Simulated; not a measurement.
C2H8Si at 12 levels of theory: results, times and hardware

C2H8Si has 11 atoms, and is taken here as neutral and with spin multiplicity 1. A run at the CCSD(T)/def2-TZVPP level (216 basis functions) took 80 s, on 2 threads of an Arm Neoverse V1.

Neighbour distances: Si–C 1.89 Å, Si–H 1.55 to 1.70 Å, C–H 1.09 Å. The geometry comes from a search for a transition state. Single points, run with an electronic-structure code. Hardware for each run: 2 threads of an Arm Neoverse V1.

Method     Basis                       Energy (hartree)  Correlation energy (hartree)  HOMO–LUMO gap (eV)  Wall time  Notes
LDA        def2-TZVPP (216 functions)  −368.51846        –                             –                   1.9 s
PBE-D4     def2-TZVPP (216 functions)  −370.20699        –                             –                   2.9 s
B97M-V     def2-TZVPP (216 functions)  −370.40059        –                             –                   11 s
r²SCAN-D4  def2-TZVPP (216 functions)  −370.39160        –                             –                   4.7 s
HF         STO-3G (27 functions)       −364.90246        –                             –                   0.40 s
B3LYP-D4   def2-TZVPP (216 functions)  −370.51082        –                             –                   3.5 s
PBE0-D4    def2-TZVPP (216 functions)  −370.24823        –                             5.14                4.0 s
ωB97M-V    def2-TZVPP (216 functions)  −370.38069        –                             –                   12 s
PBE-QIDH   def2-TZVPP (216 functions)  −370.14167        –                             –                   9.0 s      7 frozen orbitals
MP2        def2-QZVPP (424 functions)  −369.81150        −0.54887                      –                   37 s       7 frozen orbitals
RPA@PBE    def2-TZVPP (216 functions)  −370.13381        −0.91700                      –                   7.0 s      7 frozen orbitals
CCSD(T)    def2-TZVPP (216 functions)  −369.83606        −0.58659                      –                   80 s       7 frozen orbitals

On like hardware and at like settings, PBE-QIDH/def2-TZVPP took about 3.2 times as long as PBE-D4/def2-TZVPP, RPA@PBE/def2-TZVPP about 2.5 times and CCSD(T)/def2-TZVPP about 28 times. No ratio to PBE-D4/def2-TZVPP is drawn for MP2/def2-QZVPP, since the runs differ in settings.

The CCSD(T)/def2-TZVPP run was launched with:
    dft run in.yaml --threads 2 --pin off --events-out ev --progress --plain --max-ram 4352MiB

Each time is the wall time of a single run on a host shared with other jobs, which makes it rough. The times of the program are those of a development build of December 2026. Unless noted, its times include a search for a lower state from other starts. Results belong to these settings; their convergence is not shown here.
